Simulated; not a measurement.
# ScIn2 at 2 levels of theory: results, times and hardware

The system is a crystal of composition ScIn2. A relaxation of cell and atoms at the r²SCAN level (6 atoms, 4×4×4 k mesh) needed 67 s, on 1 thread of a virtual AMD Turin (Zen 5).

Starting cell: 6 atoms, space group Pn-3m, edges of 5.250 Å, angles of 90°, 24.12 Å³ per atom. Relaxations of cell and atoms, run with an electronic-structure code. Settings: a 4×4×4 k mesh; no spin polarisation.

| Method | Basis | Relaxed volume (Å³/atom) | Gap (eV) | Wall time | Hardware |
| --- | --- | --- | --- | --- | --- |
| PBE | PAW, 420 eV | 47.43 | none | 44 s | 1 thread, Intel Xeon Platinum 8581C (Emerald Rapids) |
| r²SCAN | PAW, 500 eV | 47.66 | none | 67 s | 1 thread, virtual AMD Turin (Zen 5) |

No ratio is drawn from the two times, since the runs differ in hardware and settings.

The r²SCAN run was launched with `dft run input.yaml --threads 1 --pin off --max-ram 3072MiB --backend cpu --events-out ev --progress --plain --runs-dir out`.

Times are wall-clock times, each measured once on a host shared with other jobs, which makes it rough. The program was a development build of December 2026, and later builds may differ in speed. Results belong to these settings; their convergence is not shown here.
